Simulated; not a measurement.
# Timings for LiHS: revPBE and revPBE0

LiHS has 3 atoms, and is taken here with a charge of −1 and with spin multiplicity 2. A run at the revPBE0/aug-pcseg-2 level (97 basis functions) finished in 1.6 s, on 2 threads of an AMD EPYC 7R13 (Zen 3). Every run below took under ten seconds.

Neighbour distances: Li–S 2.14 Å, S–H 1.34 Å. Single points, computed with an electronic-structure code. Settings: unrestricted. Each run used 2 threads of an AMD EPYC 7R13 (Zen 3).

| Method | Basis | Energy (hartree) | Wall time | Notes |
| --- | --- | --- | --- | --- |
| revPBE | cc-pVTZ-DK (78 functions) | −407.40461 | 4.1 s | also forces |
| revPBE0 | aug-pcseg-2 (97 functions) | −406.32641 | 1.6 s | no search from other starts |

No cost ratio is given, since the runs differ in settings.

The revPBE0/aug-pcseg-2 run was launched with `dft run in.yaml --threads 2 --pin off --events-out ev --progress --plain --max-ram 32768MiB --backend cpu`.

Each time is the wall time of a single run on a shared host, where other jobs can slow it. The program was a development build of December 2026, and later builds may differ in speed. Unless noted, its times include a search for a lower state from other starts. The results hold for the settings shown, and need not be converged.
